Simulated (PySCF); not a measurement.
# What KT2 and PBE0 cost for C6H6BrCl

C6H6BrCl (SMILES ClBr.c1ccccc1) has 14 atoms, and is taken here as neutral and with spin multiplicity 1. An NMR calculation at the PBE0/pcSseg-1 level (197 basis functions) took 2.4 min in PySCF, on 1 thread of an Intel Xeon at 2.5 GHz.

Neighbour distances: Br–Cl 2.13 Å, C–C 1.39 Å, C–H 1.08 Å. No bond of normal length joins BrCl and C6H6, which come within 2.95 Å. NMR calculation with field gradients and a triplet excitation, computed with PySCF 2.14.0 (with in-house routines). Settings: pcSseg-1 (197 functions); density fitting. PBE0 took 2.4 min on 1 thread of an Intel Xeon at 2.5 GHz. Result: mean C shielding 50.6 ppm, mean H shielding 23.95 ppm, HOMO–LUMO gap 4.49 eV.

The geometry is the same as above. TDDFT calculation with polarisability, computed with PySCF 2.14.0 (with in-house routines). Settings: 3-21G (101 functions); density fitting. KT2 (3 singlets; Tamm–Dancoff) took 57 s on 1 thread of an Intel Xeon at 2.5 GHz. Result: lowest singlet excitation 2.60 eV, HOMO–LUMO gap 2.41 eV.

Times are wall-clock times, each measured once on a host shared with other jobs, which makes it rough. Results belong to these settings; their convergence is not shown here.
